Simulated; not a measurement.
# Timings for Ru3Al: PBE, RPA@PBE and more

Ru3Al has 4 atoms, and is taken here as neutral and with spin multiplicity 2. A run at the RPA@PBE/def2-TZVP level (157 basis functions) finished in 10 s, on 4 threads of an Arm Neoverse V1, building on an earlier run. Every run below took under five minutes.

Neighbour distances: Ru–Ru 2.32 to 2.52 Å, Ru–Al 2.44 to 2.54 Å. Single points, run with an electronic-structure code. Settings: def2-TZVP (157 functions); unrestricted; no search from other starts; core potential; started from an earlier run. Each one ran with 4 threads of an Arm Neoverse V1.

| Method | Energy (hartree) | Correlation energy (hartree) | Dipole (D) | Wall time | Notes |
| --- | --- | --- | --- | --- | --- |
| PBE-D4 | −527.09494 | – | – | 7.0 s |  |
| r²SCAN-D4 | −527.20274 | – | 0.76 | 37 s | also forces |
| PBE0-D4 | −526.91797 | – | – | 22 s |  |
| r²SCAN0-D4 | −526.98491 | – | – | 47 s |  |
| ωB97M-V | −526.73113 | – | – | 1.9 min |  |
| B2PLYP | −526.55513 | – | – | 42 s | 5 frozen orbitals |
| MP2 | −525.52993 | −1.35597 | – | 30 s | 5 frozen orbitals |
| RPA@PBE | −526.12515 | −2.27425 | – | 10 s | 5 frozen orbitals |

No ratio to PBE-D4 is drawn for the higher levels, because of different settings or a start from an earlier run. ⟨S²⟩ of the unrestricted determinant reaches 5.46, against 0.75 for a pure spin state.

The RPA@PBE run was launched with `dft run in.yaml --threads 4 --pin off --events-out ev --progress --plain --max-ram 3916MiB`.

Each time is the wall time of a single run on a host shared with other jobs, which makes it rough. The program was a development build of December 2026, and later builds may differ in speed. The results hold for the settings shown, and need not be converged.
